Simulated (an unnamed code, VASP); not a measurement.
# The cost of calculations on TiGe2N4

The system is a crystal of composition TiGe2N4. A relaxation of cell and atoms at the r²SCAN+rVV10 level (7 atoms, 8×8×8 k mesh) finished in 60 s in the unnamed code, on 4 threads of an Arm Neoverse V1.

Starting cell: 7 atoms, space group I-4, edges of 5.335 Å, angles of 129.4°, 129.4° and 74.4°, 12.64 Å³ per atom. Relaxation of cell and atoms, computed with the unnamed code. Settings: plane waves to 500 eV with PAW; an 8×8×8 k mesh; no spin polarisation. r²SCAN+rVV10 took 60 s on 4 threads of an Arm Neoverse V1. Result: relaxed volume 12.55 Å³/atom, gap 2.28 eV.

Starting cell: 7 atoms, space group P1, edges of 5.336, 5.283 and 5.388 Å, angles of 130.1°, 129.4° and 73.6°, 12.54 Å³ per atom. Relaxation of cell and atoms, run with VASP 6.6.1. Settings: plane waves to 600 eV with PAW (Ge_d, N, Ti_sv); a 6×6×6 k mesh; no spin polarisation; PBEsol with 1 MPI rank on an Intel Xeon. Result: relaxed volume 12.62 Å³/atom, gap 1.88 eV.

The r²SCAN+rVV10 run was launched with `dft run input.yaml --threads 4 --pin off --max-ram 4608MiB --backend cpu --events-out ev --progress --plain --runs-dir out`.

Times are wall-clock times, each measured once on a host shared with other jobs, which makes it rough. The times of the unnamed code are those of a development build of December 2026. Gaps are read on the k mesh, which can miss the band edges. Results belong to these settings; their convergence is not shown here.
